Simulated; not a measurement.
HfSi7O16: results and run times by method

The system is a supercell of composition HfSi7O16 with a charge of +1 per cell. A run at the HSE06 level (24 atoms, 1×1×1 shifted k mesh) took 40 s, on 8 threads of an Arm Neoverse V2, building on an earlier run.

Cell: 24 atoms, edges of 8.726, 8.726 and 7.186 Å, angles of 65.7°, 65.7° and 48.6°, 15.27 Å³ per atom. Single points with forces, computed with an electronic-structure code. Settings: a 1×1×1 shifted k mesh; spin-polarised; total moment held. Each one ran with 8 threads of an Arm Neoverse V2.

Method  Basis                         Gap (eV)  Largest force (eV/Å)  Net moment (μB)  Wall time  Notes
PBE     PAW (an earlier set), 550 eV  0.15      0.017                 1.00             5.4 s
r²SCAN  PAW (an earlier set), 500 eV  0.19      0.386                 1.00             9.6 s
HSE06   PAW (an earlier set), 420 eV  0.60      0.479                 1.00             40 s       started from an earlier run; also populations, field gradients and analysis of states

No ratio to PBE is drawn for r²SCAN or HSE06, since the runs differ in settings. At one k point in this cell, the results of HSE06 may be off.

The HSE06 run was launched with:
    dft run input.yaml --threads 8 --pin off --max-ram 19783MiB --backend cpu --events-out ev --progress --plain --runs-dir out

Times are wall-clock times, each measured once on a host shared with other jobs, which makes it rough. The times of the program are those of a development build of December 2026. With spin, its times can include a search for a lower state. Gaps lie between the cell's highest filled and lowest empty level on the k mesh. The 1×1×1 mesh is coarse, and a denser one would cost more. The results hold for the settings shown, and need not be converged.
